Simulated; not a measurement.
# The cost of calculations on CoGa47N48

The system is a supercell of composition CoGa47N48. A run at the HSE06 level (96 atoms, 1×1×1 shifted k mesh) needed 78 s, on one NVIDIA GB200 GPU and 8 threads of an Arm Neoverse V2. Every run below took under five minutes.

Cell: 96 atoms, edges of 9.548, 11.025 and 10.371 Å, angles of 90°, 11.37 Å³ per atom. Single points with forces, populations and analysis of states, run with an electronic-structure code. Settings: a 1×1×1 shifted k mesh; no spin polarisation; symmetry off. Each one ran with one NVIDIA GB200 GPU and 8 threads of an Arm Neoverse V2.

| Method | Basis | Gap (eV) | Largest force (eV/Å) | Wall time |
| --- | --- | --- | --- | --- |
| r²SCAN | PAW, 500 eV | 0.16 | 1.064 | 4.8 s |
| HSE06 | PAW, 420 eV | 2.05 | 0.638 | 78 s |

No cost ratio is given, since the runs differ in settings. The forces show that the atoms are well away from equilibrium.

The HSE06 run was launched with `dft run in.yaml --threads 8 --pin off --max-ram 118750MiB --runs-dir r --events-out ev --progress --plain --backend cuda --devices 0, --max-vram 170GiB`.

Times are wall-clock times, each measured once on a shared host, where other jobs can slow it. Other jobs may have used the GPU too. The program was a development build of December 2026, and later builds may differ in speed. Gaps lie between the cell's highest filled and lowest empty level on the k mesh. The results hold for the settings shown, and need not be converged.
